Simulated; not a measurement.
# The cost of calculations on C5H8Cl2O

C5H8Cl2O (SMILES CC(O)=C(C)C(Cl)Cl) has 16 atoms, and is taken here as neutral and with spin multiplicity 1. A run at the CCSD(T)/def2-SVP level (160 basis functions) took 3.1 min, on 2 threads of an Arm Neoverse N1.

Neighbour distances include: C–Cl 1.83 Å, C–O 1.35 Å, C–C 1.36 to 1.51 Å, O–H 0.97 Å. Single points, run with an electronic-structure code. Each run used 2 threads of an Arm Neoverse N1.
- MP2 (def2-TZVPP, 382 functions; 16 frozen orbitals): 49 s; energy −1189.42428 hartree, correlation energy −1.46587 hartree
- CCSD(T) (def2-SVP, 160 functions; 16 frozen orbitals): 3.1 min; energy −1188.60131 hartree, correlation energy −1.26349 hartree

No ratio is drawn from the two times, since the runs differ in settings.

Another geometry was used too. Neighbour distances include: C–Cl 1.79 Å, C–O 1.36 Å, C–C 1.34 to 1.51 Å, O–H 0.97 Å. Single point, run with an electronic-structure code. Settings: def2-SVP (160 functions); no search from other starts. r²SCAN-D4 took 7.8 s on 2 threads of an Intel Xeon at 2.5 GHz (Skylake/Cascade Lake). Result: energy −1190.25835 hartree, HOMO–LUMO gap 4.85 eV.

The CCSD(T)/def2-SVP run was launched with `dft run input.yaml --threads 2 --pin off --max-ram 5220MiB --events-out events.jsonl --progress --plain --runs-dir runs`.

Each time is the wall time of a single run on a shared host, where other jobs can slow it. The program was a development build of December 2026, and later builds may differ in speed. Unless noted, its times include a search for a lower state from other starts. Results belong to these settings; their convergence is not shown here.
